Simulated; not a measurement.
# How long does CCSD(T) take for C3H5B?

C3H5B has 9 atoms, and is taken here as neutral and with spin multiplicity 1. A run at the CCSD(T)/def2-TZVPP level (194 basis functions) needed 15 s, on 2 threads of an AMD EPYC 9B45 (Zen 5). Every run below took under a minute.

Neighbour distances: C–C 1.32 to 1.49 Å, B–C 1.35 Å, C–H 1.09 to 1.10 Å, B–H 1.17 Å. Single points, run with an electronic-structure code. Settings: def2-TZVPP (194 functions). Hardware for each run: 2 threads of an AMD EPYC 9B45 (Zen 5).
- PBE-D4: 0.75 s; energy −141.92669 hartree
- r²SCAN-D4: 1.3 s; energy −142.03464 hartree
- B3LYP-D4: 0.95 s; energy −142.15001 hartree
- PBE0-D4: 1.0 s; energy −141.94346 hartree, HOMO–LUMO gap 3.86 eV
- ωB97M-V: 2.5 s; energy −142.05148 hartree
- CCSD(T) (4 frozen orbitals): 15 s; energy −141.79013 hartree, correlation energy −0.63980 hartree

On like hardware and at like settings, ωB97M-V took about 1.9 times as long as r²SCAN-D4, and CCSD(T) about 11 times. No ratio to r²SCAN-D4 is drawn for B3LYP-D4, because of a very short run.

The CCSD(T) run was launched with `dft run in.yaml --threads 2 --pin off --events-out ev --progress --plain --max-ram 4352MiB`.

Times are wall-clock times, each measured once on a host shared with other jobs, which makes it rough. The program was a development build of December 2026, and later builds may differ in speed. Unless noted, its times include a search for a lower state from other starts. Results belong to these settings; their convergence is not shown here.
